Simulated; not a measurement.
K at 3 levels of theory: results, times and hardware

The system is a crystal of composition K. A relaxation of the atoms at the r²SCAN level (5 atoms, 6×6×4 k mesh) took 2.7 min, on 1 thread of an Arm Neoverse V2. Every run below took under five minutes.

Starting cell: 5 atoms, space group Cmmm, edges of 6.649, 6.649 and 8.367 Å, angles of 90°, 90° and 112.4°, 68.42 Å³ per atom. Relaxations of the atoms, computed with an electronic-structure code. Settings: a 6×6×4 k mesh; no spin polarisation.

Method  Basis        Gap (eV)  Wall time  Hardware                   Notes
PBE     PAW, 420 eV  none      69 s       1 thread, Arm Neoverse V1
PBEsol  PAW, 420 eV  none      83 s       1 thread, Arm Neoverse V1  also fields on a grid
r²SCAN  PAW, 500 eV  none      2.7 min    1 thread, Arm Neoverse V2

No ratio to PBE is drawn for r²SCAN, since the runs differ in hardware and settings.

The r²SCAN run was launched with:
    dft run input.yaml --threads 1 --pin off --max-ram 2560MiB --backend cpu --events-out ev --progress --plain --runs-dir out

Each time is the wall time of a single run on a host shared with other jobs, which makes it rough. The times of the program are those of a development build of December 2026. Results belong to these settings; their convergence is not shown here.
